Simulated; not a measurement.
Al13As13H30: results and run times by method

Al13As13H30 has 56 atoms, and is taken here with a charge of +1 and with spin multiplicity 2. A run at the PBE0-D4/def2-TZVP level (1285 basis functions) took 77 s, on one NVIDIA H100 GPU and 11 threads of an AMD EPYC 7R13 (Zen 3). Every run below took under five minutes.

Neighbour distances: Al–As 2.43 to 2.53 Å, As–H 1.51 Å, Al–H 1.59 to 1.60 Å. Single points, run with an electronic-structure code. Settings: def2-TZVP (1285 functions); unrestricted; no search from other starts; density fitting. Each run used one NVIDIA H100 GPU and 11 threads of an AMD EPYC 7R13 (Zen 3).

Method   Energy (hartree)  Wall time  Notes
PBE-D4   −32230.64110      39 s       started from an earlier run
B97M-V   −32230.60367      96 s       started from an earlier run
PBE0-D4  −32231.82650      77 s

No ratio to PBE-D4 is drawn for B97M-V or PBE0-D4, because of different settings or a start from an earlier run.

The PBE0-D4 run was launched with:
    dft run in.yaml --threads 11 --pin off --events-out ev --progress --plain --max-ram 174080MiB --backend cuda --devices 0, --max-vram 75GiB

Times are wall-clock times, each measured once on a shared host, where other jobs can slow it. The times of the program are those of a development build of December 2026. Results belong to these settings; their convergence is not shown here.
